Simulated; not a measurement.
# The cost of calculations on CH4AlPSi

CH4AlPSi has 8 atoms, and is taken here as neutral and with spin multiplicity 1. A run at the r²SCAN-D4/def2-SVP level (88 basis functions) took 1.4 s, on 1 thread of an Intel Xeon 6975P-C (Granite Rapids).

Neighbour distances include: Si–P 2.02 Å, Al–Si 2.65 Å, Si–C 1.90 Å, Al–C 2.00 Å. Single points, run with an electronic-structure code. Each one ran with 1 thread of an Intel Xeon 6975P-C (Granite Rapids).

| Method | Basis | Energy (hartree) | Wall time | Notes |
| --- | --- | --- | --- | --- |
| r²SCAN-D4 | def2-SVP (88 functions) | −913.30725 | 1.4 s | no search from other starts |
| HF | STO-3G (36 functions) | −901.10120 | 0.16 s |  |

No ratio is drawn from the two times, since the runs differ in settings.

The r²SCAN-D4/def2-SVP run was launched with `dft run input.yaml --threads 1 --pin off --max-ram 2610MiB --events-out events.jsonl --progress --plain --runs-dir runs`.

Times are wall-clock times, each measured once on a host shared with other jobs, which makes it rough. The times of the program are those of a development build of December 2026. Unless noted, its times include a search for a lower state from other starts. The results hold for the settings shown, and need not be converged.
